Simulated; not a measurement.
# LuZrO3 at 2 levels of theory: results, times and hardware

The system is a crystal of composition LuZrO3. A run at the r²SCAN level (10 atoms, 6×6×6 k mesh) took 33 s, on 1 thread of an Intel Xeon 6975P-C (Granite Rapids). Every run below took under five minutes.

Starting cell: 10 atoms, space group R3c, edges of 5.877 Å, angles of 57.1°, 13.40 Å³ per atom. Relaxation of cell and atoms, computed with an electronic-structure code. Settings: plane waves to 420 eV with PAW; a 6×6×6 k mesh; no spin polarisation. PBE took 92 s on 1 thread of an Intel Xeon 6975P-C (Granite Rapids). Result: relaxed volume 13.41 Å³/atom, no gap.

Another cell: 10 atoms, space group R3c, edges of 5.880 Å, angles of 57.1°, 13.41 Å³ per atom. Single point with forces and stress, computed with an electronic-structure code. Settings: plane waves to 500 eV with PAW; a 6×6×6 k mesh; no spin polarisation. r²SCAN took 33 s on 1 thread of an Intel Xeon 6975P-C (Granite Rapids). Result: no gap, pressure −3.4 GPa, largest force 0.080 eV/Å.

The r²SCAN run was launched with `dft run input.yaml --threads 1 --pin off --max-ram 2560MiB --backend cpu --events-out ev --progress --plain --runs-dir out`.

Each time is the wall time of a single run on a host shared with other jobs, which makes it rough. The program was a development build of December 2026, and later builds may differ in speed. The results hold for the settings shown, and need not be converged.
